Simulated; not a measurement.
# What PBE and CCSD(T) cost for CH3BOSi

CH3BOSi (SMILES BO[Si]#C) has 7 atoms, and is taken here as neutral and with spin multiplicity 1. A run at the CCSD(T)/def2-TZVPP level (177 basis functions) needed 45 s, on 2 threads of an Arm Neoverse V1. Every run below took under a minute.

Neighbour distances include: Si–O 1.63 Å, Si–C 1.66 Å, B–O 1.36 Å, C–H 1.08 Å. Single points, computed with an electronic-structure code. Settings: def2-TZVPP (177 functions). Each one ran with 2 threads of an Arm Neoverse V1.
- PBE-D4: 2.3 s; energy −429.12912 hartree
- r²SCAN-D4: 4.1 s; energy −429.34120 hartree
- B3LYP-D4: 3.0 s; energy −429.48556 hartree
- PBE0-D4: 2.9 s; energy −429.15513 hartree, HOMO–LUMO gap 3.31 eV
- ωB97M-V: 10 s; energy −429.37341 hartree
- CCSD(T) (8 frozen orbitals): 45 s; energy −428.72620 hartree, correlation energy −0.66266 hartree

On like hardware and at like settings, r²SCAN-D4 took about 1.8 times as long as PBE-D4, ωB97M-V about 4.3 times and CCSD(T) about 19 times.

The CCSD(T) run was launched with `dft run in.yaml --threads 2 --pin off --events-out ev --progress --plain --max-ram 4352MiB`.

Each time is the wall time of a single run on a shared host, where other jobs can slow it. The program was a development build of December 2026, and later builds may differ in speed. Unless noted, its times include a search for a lower state from other starts. The results hold for the settings shown, and need not be converged.
